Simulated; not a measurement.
# Timings for CuZn48O48: r²SCAN and HSE06

The system is a supercell of composition CuZn48O48 with a charge of +1 per cell. A run at the HSE06 level (97 atoms, 1×1×1 shifted k mesh) needed 39 s, on one NVIDIA GB200 GPU and 8 threads of an Arm Neoverse V2. Every run below took under a minute.

Cell: 97 atoms, edges of 9.690, 11.189 and 10.429 Å, angles of 90°, 11.66 Å³ per atom. Single points with forces, populations and analysis of states, run with an electronic-structure code. Settings: a 1×1×1 shifted k mesh; no spin polarisation; symmetry off. Each run used one NVIDIA GB200 GPU and 8 threads of an Arm Neoverse V2.

| Method | Basis | Gap (eV) | Largest force (eV/Å) | Wall time |
| --- | --- | --- | --- | --- |
| r²SCAN | PAW, 500 eV | 1.59 | 0.058 | 4.9 s |
| HSE06 | PAW, 420 eV | 3.07 | 0.162 | 39 s |

No ratio is drawn from the two times, since the runs differ in settings.

The HSE06 run was launched with `dft run in.yaml --threads 8 --pin off --max-ram 118750MiB --runs-dir r --events-out ev --progress --plain --backend cuda --devices 0, --max-vram 170GiB`.

Times are wall-clock times, each measured once on a host shared with other jobs, which makes it rough. Other jobs may have used the GPU too. The times of the program are those of a development build of December 2026. Gaps lie between the cell's highest filled and lowest empty level on the k mesh. The results hold for the settings shown, and need not be converged.
